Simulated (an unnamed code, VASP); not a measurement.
# Timings for SnGeO4: HSE06

The system is a periodic cell of composition SnGeO4. A run at the HSE06 level (72 atoms, 1×1×1 k mesh) finished in 6.9 min in the unnamed code, on 7 threads of an Arm Neoverse V2.

Cell: 72 atoms, space group P1, edges of 9.244, 9.219 and 9.124 Å, angles of 90°, 10.80 Å³ per atom. Single point with forces, populations and analysis of states, run with the unnamed code. Settings: plane waves to 420 eV with PAW; a 1×1×1 k mesh; no spin polarisation. HSE06 took 6.9 min on 7 threads of an Arm Neoverse V2. Result: gap 2.90 eV, largest force 0.182 eV/Å.

The cell is the same as above. Single point with forces and stress, computed with VASP 6.6.1. Settings: plane waves to 600 eV with PAW (Ge_d, O, Sn_d); a 1×1×1 shifted k mesh; no spin polarisation. PBEsol result: gap 3.80 eV, pressure 0.2 GPa, largest force 0.065 eV/Å.

The HSE06 run was launched with `dft run in.yaml --threads 7 --pin off --max-ram 13300MiB --runs-dir r --events-out ev --progress --plain`.

Each time is the wall time of a single run on a shared host, where other jobs can slow it. The times of the unnamed code are those of a development build of December 2026. Gaps are read on the k mesh, which can miss the band edges. Results belong to these settings; their convergence is not shown here.
